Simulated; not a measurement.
# Timings for NaNH: PBE, CCSD(T) and more

NaNH has 3 atoms, and is taken here with a charge of +1 and with spin multiplicity 3, which need not be its ground state. A run at the CCSD(T)/def2-QZVPP level (145 basis functions) took 3.3 s, on 4 threads of an Arm Neoverse V2. Every run below took under ten seconds.

Neighbour distances: Na–N 2.14 Å, N–H 1.03 Å. Single points, run with an electronic-structure code. Settings: def2-QZVPP (145 functions); unrestricted.

| Method | Energy (hartree) | Correlation energy (hartree) | Wall time | Hardware | Notes |
| --- | --- | --- | --- | --- | --- |
| BLYP | −217.33707 | – | 2.6 s | 1 thread, Arm Neoverse V2 |  |
| PBE | −217.16295 | – | 2.1 s | 1 thread, Arm Neoverse V2 |  |
| B97M-V | −217.30182 | – | 9.0 s | 1 thread, Arm Neoverse V2 |  |
| r²SCAN | −217.29599 | – | 4.5 s | 1 thread, Arm Neoverse V2 |  |
| HF | −216.67721 | – | 0.94 s | 1 thread, Arm Neoverse V2 |  |
| B3LYP | −217.36471 | – | 2.9 s | 1 thread, Arm Neoverse V2 |  |
| PBE0 | −217.18742 | – | 2.6 s | 1 thread, Arm Neoverse V2 |  |
| ωB97M-V | −217.31595 | – | 8.5 s | 1 thread, Arm Neoverse V2 |  |
| B2PLYP | −217.19698 | – | 4.4 s | 1 thread, Arm Neoverse V2 | 6 frozen orbitals |
| CCSD(T) | −216.84427 | −0.16705 | 3.3 s | 4 threads, Arm Neoverse V2 | 6 frozen orbitals |

No ratio to PBE is drawn for the higher levels, because of different hardware or searches for a lower state.

The CCSD(T) run was launched with `dft run in.yaml --threads 4 --pin off --events-out ev --progress --plain --max-ram 9574MiB`.

Times are wall-clock times, each measured once on a host shared with other jobs, which makes it rough. The times of the program are those of a development build of December 2026. Unless noted, its times include a search for a lower state from other starts. The results hold for the settings shown, and need not be converged.
